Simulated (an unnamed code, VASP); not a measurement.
Ti2Sn at 2 levels of theory: results, times and hardware

The system is a crystal of composition Ti2Sn. A relaxation of cell and atoms at the r²SCAN level (3 atoms, 6×6×6 k mesh) took 95 s in the unnamed code, on 1 thread of a virtual AMD Turin (Zen 5).

Starting cell: 3 atoms, space group R-3m, edges of 5.681 Å, angles of 34.9°, 17.82 Å³ per atom. Relaxation of cell and atoms, computed with the unnamed code. Settings: plane waves to 500 eV with PAW; a 6×6×6 k mesh; no spin polarisation. r²SCAN took 95 s on 1 thread of a virtual AMD Turin (Zen 5). Result: relaxed volume 19.29 Å³/atom, no gap.

Starting cell: 3 atoms, space group R-3m, edges of 3.879 Å, angles of 82°, 18.93 Å³ per atom. Relaxation of cell and atoms, computed with VASP 6.6.1. Settings: plane waves to 520 eV with PAW (Sn_d, Ti_sv); a 5×5×5 k mesh; no spin polarisation; PBE with 2 MPI ranks on an Intel Xeon Platinum 8488C (Sapphire Rapids). Result: relaxed volume 19.93 Å³/atom, no gap.

The r²SCAN run was launched with:
    dft run input.yaml --threads 1 --pin off --max-ram 2560MiB --backend cpu --events-out ev --progress --plain --runs-dir out

Each time is the wall time of a single run on a host shared with other jobs, which makes it rough. The times of the unnamed code are those of a development build of December 2026. Results belong to these settings; their convergence is not shown here.
